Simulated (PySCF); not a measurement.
# CH10ClPSi3: results and run times by method

CH10ClPSi3 (SMILES [SiH3]P([SiH3])[SiH2]CCl) has 16 atoms, and is taken here as neutral and with spin multiplicity 1. An NMR calculation at the PBE0/pcSseg-1 level (187 basis functions) finished in 27 s in PySCF, on 1 thread of an Intel Xeon Platinum 8488C (Sapphire Rapids). Every run below took under a minute.

Neighbour distances include: Si–P 2.21 to 2.24 Å, C–Cl 1.78 Å, Si–C 1.91 Å, Si–H 1.46 to 1.47 Å. NMR calculations, computed with PySCF 2.14.0 (with in-house routines). Settings: pcSseg-1 (187 functions); density fitting. Each run used 1 thread of an Intel Xeon Platinum 8488C (Sapphire Rapids).
- BLYP (continuum solvent, tetrahydrofuran): 19 s; mean C shielding 141.2 ppm, mean H shielding 27.67 ppm, HOMO–LUMO gap 5.05 eV
- PBE0 (also field gradients): 27 s; mean C shielding 154.2 ppm, mean H shielding 27.66 ppm, HOMO–LUMO gap 6.80 eV

No ratio is drawn from the two times, since the runs differ in settings.

Times are wall-clock times, each measured once on a shared host, where other jobs can slow it. Results belong to these settings; their convergence is not shown here.
